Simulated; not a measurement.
The cost of calculations on C3HS

C3HS (SMILES [C-]#C[C-]=S.[H+]) has 5 atoms, and is taken here with a charge of −1 and with spin multiplicity 1. A run at the r²SCAN-D4/def2-SVPD level (95 basis functions) took 8.1 s, on 1 thread of an Intel Xeon at 2.5 GHz (Skylake/Cascade Lake). Every run below took under ten seconds.

Neighbour distances: C–S 1.56 Å, C–C 1.27 to 1.31 Å. No bond of normal length joins C3S and H, which come within 1.99 Å. Single points, run with an electronic-structure code. Each one ran with 1 thread of an Intel Xeon at 2.5 GHz (Skylake/Cascade Lake).

Method     Basis                     Energy (hartree)  Wall time  Notes
r²SCAN-D4  def2-SVPD (95 functions)  −512.64733        8.1 s      no search from other starts
HF         STO-3G (25 functions)     −505.46890        1.8 s

No ratio is drawn from the two times, since the runs differ in settings. A busy host probably lengthened the run of r²SCAN-D4/def2-SVPD.

The r²SCAN-D4/def2-SVPD run was launched with:
    dft run input.yaml --threads 1 --pin off --max-ram 2610MiB --events-out events.jsonl --progress --plain --runs-dir runs

Times are wall-clock times, each measured once on a host shared with other jobs, which makes it rough. The times of the program are those of a development build of December 2026. Unless noted, its times include a search for a lower state from other starts. Results belong to these settings; their convergence is not shown here.
